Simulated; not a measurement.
# What HF and r²SCAN cost for InNHO

InNHO has 4 atoms, and is taken here with a charge of −1 and with spin multiplicity 1. A run at the r²SCAN-D4/def2-SVPD level (83 basis functions) took 1.8 s, on 1 thread of an Arm Neoverse V2.

Neighbour distances: In–O 2.57 Å, In–N 2.43 Å, N–O 1.27 Å. No bond of normal length joins InNO and H, which come within 2.32 Å. Single points, run with an electronic-structure code. Hardware for each run: 1 thread of an Arm Neoverse V2.
- r²SCAN-D4 (def2-SVPD, 83 functions; no search from other starts; core potential): 1.8 s; energy −320.52918 hartree
- HF (STO-3G, 38 functions): 0.62 s; energy −5810.68981 hartree

No ratio is drawn from the two times, since the runs differ in settings.

The r²SCAN-D4/def2-SVPD run was launched with `dft run input.yaml --threads 1 --pin off --max-ram 2610MiB --events-out events.jsonl --progress --plain --runs-dir runs`.

Times are wall-clock times, each measured once on a host shared with other jobs, which makes it rough. The times of the program are those of a development build of December 2026. Unless noted, its times include a search for a lower state from other starts. The results hold for the settings shown, and need not be converged.
